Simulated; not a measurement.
Pb3: results and run times by method

Pb3 has 3 atoms, and is taken here with a charge of +1 and with spin multiplicity 2. A run at the PBE0-D4/def2-TZVP level (150 basis functions) took 9.5 s, on 4 threads of an Arm Neoverse V2, building on an earlier run. Every run below took under a minute.

Neighbour distances: Pb–Pb 2.87 to 3.63 Å. Single points, run with an electronic-structure code. Settings: def2-TZVP (150 functions); unrestricted; no search from other starts; core potential; started from an earlier run. Each run used 4 threads of an Arm Neoverse V2.

Method     Energy (hartree)  Wall time
PBE-D4     −578.54115        6.5 s
r²SCAN-D4  −578.70259        16 s
PBE0-D4    −578.43692        9.5 s

No ratio to PBE-D4 is drawn for r²SCAN-D4 or PBE0-D4, because of a start from an earlier run. ⟨S²⟩ of the unrestricted determinant reaches 1.25, against 0.75 for a pure spin state.

The PBE0-D4 run was launched with:
    dft run in.yaml --threads 4 --pin off --events-out ev --progress --plain --max-ram 3916MiB

Times are wall-clock times, each measured once on a shared host, where other jobs can slow it. The times of the program are those of a development build of December 2026. The results hold for the settings shown, and need not be converged.
